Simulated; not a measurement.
# How long does CCSD(T) take for C2H6AgClSi?

C2H6AgClSi (SMILES C[Si](C)(Cl)[Ag]) has 11 atoms, and is taken here as neutral and with spin multiplicity 1. A run at the CCSD(T)/def2-SVP level (125 basis functions) needed 50 s, on 2 threads of an Intel Xeon at 2.5 GHz (Skylake/Cascade Lake). Every run below took under a minute.

Neighbour distances: Ag–Si 2.40 Å, Si–Cl 2.11 Å, Si–C 1.88 Å, C–H 1.10 Å. Single points, computed with an electronic-structure code. Settings: core potential. Each one ran with 2 threads of an Intel Xeon at 2.5 GHz (Skylake/Cascade Lake).
- PBE0 (def2-TZVPD, 257 functions; also forces): 26 s; energy −976.27331 hartree, HOMO–LUMO gap 4.35 eV, dipole 3.18 D
- MP2 (def2-TZVPP, 286 functions; 12 frozen orbitals): 23 s; energy −975.26422 hartree, correlation energy −1.35920 hartree
- CCSD(T) (def2-SVP, 125 functions; 12 frozen orbitals): 50 s; energy −974.45535 hartree, correlation energy −0.93306 hartree

No ratio to PBE0/def2-TZVPD is drawn for MP2/def2-TZVPP or CCSD(T)/def2-SVP, since the runs differ in settings.

Another geometry was used too. Neighbour distances: Ag–Si 2.50 Å, Si–Cl 2.10 Å, Si–C 1.93 Å, C–H 1.09 Å. Single point, computed with an electronic-structure code. Settings: def2-SVP (125 functions); no search from other starts; core potential. r²SCAN-D4 took 5.1 s on 2 threads of an Intel Xeon at 2.5 GHz (Skylake/Cascade Lake). Result: energy −976.20550 hartree.

The CCSD(T)/def2-SVP run was launched with `dft run input.yaml --threads 2 --pin off --max-ram 4350MiB --events-out events.jsonl --progress --plain --runs-dir runs`.

Times are wall-clock times, each measured once on a host shared with other jobs, which makes it rough. The program was a development build of December 2026, and later builds may differ in speed. Unless noted, its times include a search for a lower state from other starts. The results hold for the settings shown, and need not be converged.
